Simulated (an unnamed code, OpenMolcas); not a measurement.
The cost of calculations on C5H10

C5H10 has 15 atoms, and is taken here with a charge of −1 and with spin multiplicity 2. A run at the revPBE0/aug-cc-pVTZ level (460 basis functions) needed 5.5 min in the unnamed code, on 4 threads of an Intel Xeon Platinum 8175M (Skylake).

Neighbour distances: C–C 1.32 to 1.53 Å, C–H 1.08 to 1.09 Å. Single point, run with OpenMolcas 26.06. Settings: 6-31G (65 functions); restricted open-shell; CCSD(T) (5 frozen orbitals). Result: energy −195.43865 hartree.

Another geometry was used too. Neighbour distances: C–C 1.33 to 1.53 Å, C–H 1.09 to 1.10 Å. Single point with forces, run with the unnamed code. Settings: aug-cc-pVTZ (460 functions); unrestricted. revPBE0 took 5.5 min on 4 threads of an Intel Xeon Platinum 8175M (Skylake). Result: energy −196.50465 hartree.

The revPBE0/aug-cc-pVTZ run was launched with:
    dft run in.yaml --threads 4 --pin off --events-out ev --progress --plain --max-ram 10444MiB

Each time is the wall time of a single run on a host shared with other jobs, which makes it rough. The unnamed code was a development build of December 2026, and later builds may differ in speed. Unless noted, its times include a search for a lower state from other starts. The results hold for the settings shown, and need not be converged.
